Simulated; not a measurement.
# How long does B2PLYP take for C5H4BF3N?

C5H4BF3N has 14 atoms, and is taken here as neutral and with spin multiplicity 2. A run at the B2PLYP/def2-TZVPPD level took 1.8 min, on 8 threads of an Intel Xeon at 2.5 GHz (Skylake/Cascade Lake). Every run below took under five minutes.

Neighbour distances: B–F 1.32 Å, C–N 1.32 Å, C–C 1.36 to 1.40 Å, C–H 1.08 to 1.09 Å. No bond of normal length joins BF3 and C5H4N, which come within 2.55 Å. Single points, computed with an electronic-structure code. Settings: def2-TZVPPD; unrestricted. Each one ran with 8 threads of an Intel Xeon at 2.5 GHz (Skylake/Cascade Lake).

| Method | Energy (hartree) | Wall time | Notes |
| --- | --- | --- | --- |
| LDA | −568.02488 | 13 s |  |
| PBE-D4 | −571.78431 | 19 s |  |
| r²SCAN-D4 | −572.13442 | 37 s |  |
| B3LYP-D4 | −572.43190 | 39 s |  |
| PBE0-D4 | −571.79937 | 36 s |  |
| ωB97M-V | −572.23431 | 67 s |  |
| B2PLYP | −572.01869 | 1.8 min | 10 frozen orbitals |

No ratio to PBE-D4 is drawn for the higher levels, because of searches for a lower state.

The B2PLYP run was launched with `dft run input.yaml --threads 8 --pin off --max-ram 22528MiB --backend cpu --events-out ev --progress --plain --runs-dir out`.

Each time is the wall time of a single run on a host shared with other jobs, which makes it rough. The program was a development build of December 2026, and later builds may differ in speed. Unless noted, its times include a search for a lower state from other starts. The results hold for the settings shown, and need not be converged.
